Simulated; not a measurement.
# The cost of calculations on Cu8Se

Cu8Se has 9 atoms, and is taken here as neutral and with spin multiplicity 1. A run at the MP2/def2-SVP level (280 basis functions) finished in 36 s, on 4 threads of an Arm Neoverse V2, building on an earlier run.

Neighbour distances: Cu–Se 2.47 Å, Cu–Cu 2.39 to 2.52 Å. Single points, run with an electronic-structure code. Settings: no search from other starts. Each one ran with 4 threads of an Arm Neoverse V2.
- PBE-D4 (def2-SVP, 280 functions; started from an earlier run): 13 s; energy −15521.60277 hartree, HOMO–LUMO gap 0.86 eV
- r²SCAN-D4 (def2-SVP, 280 functions; started from an earlier run): 33 s; energy −15523.82028 hartree, HOMO–LUMO gap 1.01 eV
- HF (STO-3G, 162 functions): 85 s; energy −15336.66384 hartree, HOMO–LUMO gap 4.29 eV
- BHLYP-D4 (def2-SVP, 280 functions; started from an earlier run): 38 s; energy −15523.36418 hartree, HOMO–LUMO gap 3.28 eV
- PBE0-D4 (def2-SVP, 280 functions; started from an earlier run): 41 s; energy −15521.64492 hartree, HOMO–LUMO gap 2.15 eV
- MP2 (def2-SVP, 280 functions; 81 frozen orbitals; started from an earlier run): 36 s; energy −15512.22133 hartree, correlation energy −2.93018 hartree

No ratio to PBE-D4/def2-SVP is drawn for the higher levels, because of a start from an earlier run.

The MP2/def2-SVP run was launched with `dft run in.yaml --threads 4 --pin off --events-out ev --progress --plain --max-ram 6963MiB`.

Each time is the wall time of a single run on a host shared with other jobs, which makes it rough. The program was a development build of December 2026, and later builds may differ in speed. Results belong to these settings; their convergence is not shown here.
